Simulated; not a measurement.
[The picture that belongs here is missing.]

System: the Pu²⁸⁺ ion, configuration [Kr] 4d10 4f14 5s2 5p4 (5p1/2: 2, 5p3/2: 2). Computed with the in-house radial solver: Dirac Kohn-Sham, PBE, spin-unpolarised, spherical densities, point nucleus.

The plot shows the radial probability densities P² (large components) of 4f7/2 and 5p1/2, each times its occupation.

Read the plot.

Answer. 4f7/2: outer maximum at 0.274 bohr, ⟨r⟩ = 0.333 bohr, 0 nodes, eigenvalue −1136 eV; 5p1/2: outer maximum at 0.600 bohr, ⟨r⟩ = 0.613 bohr, 3 nodes, eigenvalue −940.6 eV.

Run time: the run behind this needed 0.15 s on one thread (processor not recorded).
